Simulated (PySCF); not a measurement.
# C2H5B5 at 2 levels of theory: results, times and hardware

C2H5B5 has 12 atoms, and is taken here with a charge of −2 and with spin multiplicity 1. An NMR calculation at the PBE0/pcSseg-1 level (144 basis functions) finished in 32 s in PySCF, on 1 thread of an Arm Neoverse N1. Every run below took under a minute.

Neighbour distances include: C–C 1.24 Å, B–C 1.52 Å, B–B 1.68 to 1.82 Å, C–H 1.07 Å. NMR calculations, run with PySCF 2.14.0 (with in-house routines). Settings: pcSseg-1 (144 functions); density fitting. Each run used 1 thread of an Arm Neoverse N1.
- PBE0 (also field gradients, a triplet excitation and fields on a grid): 32 s; mean C shielding 90.8 ppm, mean H shielding 29.42 ppm, HOMO–LUMO gap 4.73 eV
- ωB97X-D: 25 s; mean C shielding 88.9 ppm, mean H shielding 29.51 ppm, HOMO–LUMO gap 8.15 eV

No cost ratio is given, since the runs differ in settings.

Times are wall-clock times, each measured once on a shared host, where other jobs can slow it. Results belong to these settings; their convergence is not shown here.
